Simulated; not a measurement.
# Timings for YPd: PBE, HSE06 and more

The system is a crystal of composition YPd. A run at the HSE06 level (4 atoms, 6×6×4 k mesh) took 2.4 min, on 4 threads of an AMD EPYC 7571. Every run below took under five minutes.

Cell: 4 atoms, space group Cmcm, edges of 5.511, 5.511 and 4.536 Å, angles of 90°, 90° and 141.2°, 21.56 Å³ per atom. Single points with forces and stress, computed with an electronic-structure code. Settings: no spin polarisation.

| Method | Basis | k mesh | Gap (eV) | Pressure (GPa) | Largest force (eV/Å) | Wall time | Hardware |
| --- | --- | --- | --- | --- | --- | --- | --- |
| PBEsol | PAW (an earlier set), 420 eV | 4×4×4 | none | 0.1 | 0.041 | 1.8 s | 2 threads, Intel Xeon at 2.3 GHz |
| r²SCAN | PAW (an earlier set), 500 eV | 12×12×10 | none | 3.3 | 0.086 | 52 s | 2 threads, Arm Neoverse V1 |
| HSE06 | PAW (an earlier set), 420 eV | 6×6×4 | none | 3.7 | 0.057 | 2.4 min | 4 threads, AMD EPYC 7571 |

No ratio to PBEsol is drawn for r²SCAN or HSE06, since the runs differ in hardware and settings.

Starting cell: 4 atoms, space group Cmcm, edges of 5.576, 5.576 and 4.555 Å, angles of 90°, 90° and 140.9°, 22.35 Å³ per atom. Relaxations of cell and atoms, computed with an electronic-structure code. Settings: a 12×12×10 k mesh; no spin polarisation.

| Method | Basis | Relaxed volume (Å³/atom) | Gap (eV) | Wall time | Hardware | Notes |
| --- | --- | --- | --- | --- | --- | --- |
| PBE | PAW (an earlier set), 420 eV | 22.60 | none | 2.1 min | 2 threads, Arm Neoverse V1 |  |
| r²SCAN | PAW (an earlier set), 500 eV | 22.30 | none | 3.9 min | 2 threads, Arm Neoverse V2 | also fields on a grid |

No cost ratio is given, since the runs differ in hardware and settings.

The HSE06 run was launched with `dft run input.yaml --threads 4 --pin off --max-ram 10240MiB --backend cpu --events-out ev --progress --plain --runs-dir out`.

Each time is the wall time of a single run on a host shared with other jobs, which makes it rough. The program was a development build of December 2026, and later builds may differ in speed. The 4×4×4 mesh is coarse, and a denser one would cost more. Results belong to these settings; their convergence is not shown here.
